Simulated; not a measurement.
# C3H2F3 at 2 levels of theory: results, times and hardware

C3H2F3 (SMILES F[CH]F.[CH][C]F) has 8 atoms, and is taken here as neutral and with spin multiplicity 2. A run at the r²SCAN-D4/def2-SVP level (94 basis functions) took 2.4 s, on 2 threads of an Arm Neoverse V1. Every run below took under ten seconds.

Neighbour distances: C–F 1.28 to 1.33 Å, C–C 1.19 Å, C–H 1.05 to 1.08 Å. No bond of normal length joins C2HF and CHF2, which come within 2.70 Å. Single points, computed with an electronic-structure code. Settings: unrestricted. Each one ran with 2 threads of an Arm Neoverse V1.

| Method | Basis | Energy (hartree) | Wall time | Notes |
| --- | --- | --- | --- | --- |
| r²SCAN-D4 | def2-SVP (94 functions) | −414.34330 | 2.4 s | no search from other starts |
| HF | STO-3G (32 functions) | −407.30570 | 0.24 s |  |

No ratio is drawn from the two times, since the runs differ in settings.

The r²SCAN-D4/def2-SVP run was launched with `dft run input.yaml --threads 2 --pin off --max-ram 4350MiB --events-out events.jsonl --progress --plain --runs-dir runs`.

Each time is the wall time of a single run on a shared host, where other jobs can slow it. The times of the program are those of a development build of December 2026. Unless noted, its times include a search for a lower state from other starts. The results hold for the settings shown, and need not be converged.
